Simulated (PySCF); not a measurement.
# How long does B97-2 take for C2H3N?

C2H3N has 6 atoms, and is taken here with a charge of −1 and with spin multiplicity 2. A run at the B97-2/ma-def2-TZVP level (123 basis functions) needed 5.6 s in PySCF, on 1 thread of an Arm Neoverse V1.

Neighbour distances: C–N 1.25 to 1.52 Å, C–C 1.45 Å, C–H 1.09 to 1.10 Å. Single points, computed with PySCF 2.14.0 (with in-house routines). Settings: unrestricted; density fitting. Hardware for each run: 1 thread of an Arm Neoverse V1.
- B97-2 (ma-def2-TZVP, 123 functions): 5.6 s; energy −132.64578 hartree
- M06 (def2-SVP, 57 functions): 2.8 s; energy −132.40405 hartree
- ωB97X-D3(BJ) (ma-def2-TZVP, 123 functions): 6.4 s; energy −132.74435 hartree

No ratio to B97-2/ma-def2-TZVP is drawn for M06/def2-SVP, since the runs differ in settings. The highest filled level lies above zero in at least one run, where the extra charge is then held only by the finite basis.

Each time is the wall time of a single run on a shared host, where other jobs can slow it. The results hold for the settings shown, and need not be converged.
